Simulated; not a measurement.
# The cost of calculations on OsRhAl2

The system is a crystal of composition OsRhAl2. A relaxation of cell and atoms at the r²SCAN level (4 atoms, 14×14×14 k mesh) finished in 78 s, on 1 thread of an Arm Neoverse V2. Every run below took under five minutes.

Starting cell: 4 atoms, space group Fm-3m, edges of 4.256 Å, angles of 60°, 13.63 Å³ per atom. Relaxations of cell and atoms, computed with an electronic-structure code. Settings: a 14×14×14 k mesh; no spin polarisation. Each one ran with 1 thread of an Arm Neoverse V2.

| Method | Basis | Relaxed volume (Å³/atom) | Gap (eV) | Wall time |
| --- | --- | --- | --- | --- |
| PBE | PAW, 420 eV | 13.61 | none | 16 s |
| r²SCAN | PAW, 500 eV | 13.31 | none | 78 s |

No cost ratio is given, since the runs differ in settings.

The r²SCAN run was launched with `dft run input.yaml --threads 1 --pin off --max-ram 2560MiB --backend cpu --events-out ev --progress --plain --runs-dir out`.

Times are wall-clock times, each measured once on a shared host, where other jobs can slow it. The program was a development build of December 2026, and later builds may differ in speed. The results hold for the settings shown, and need not be converged.
